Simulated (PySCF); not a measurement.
# Timings for C4H14GeSi: WP04 and PBE0

C4H14GeSi (SMILES CC(C)[SiH2][CH2][GeH3]) has 20 atoms, and is taken here as neutral and with spin multiplicity 1. A run at the PBE0/def2-SVP level (176 basis functions) finished in 11 s in PySCF, on 1 thread of an AMD EPYC 7B13 (Zen 3). Every run below took under a minute.

Neighbour distances include: Ge–C 1.96 Å, Si–C 1.90 to 1.91 Å, C–C 1.53 Å, Ge–H 1.50 Å. NMR calculation, computed with PySCF 2.14.0 (with in-house routines). Settings: pcSseg-1 (203 functions); density fitting; continuum solvent, tetrahydrofuran. WP04 took 31 s on 1 thread of an AMD EPYC 7B13 (Zen 3). Result: mean C shielding 161.8 ppm, mean H shielding 30.30 ppm, HOMO–LUMO gap 8.42 eV.

The geometry is the same as above. Single point, run with PySCF 2.14.0 (with in-house routines). Settings: def2-SVP (176 functions); density fitting; continuum solvent, tetrahydrofuran. PBE0 took 11 s on 1 thread of an AMD EPYC 7B13 (Zen 3). Result: energy −2526.29347 hartree, HOMO–LUMO gap 8.92 eV, dipole 1.13 D.

Times are wall-clock times, each measured once on a host shared with other jobs, which makes it rough. Results belong to these settings; their convergence is not shown here.
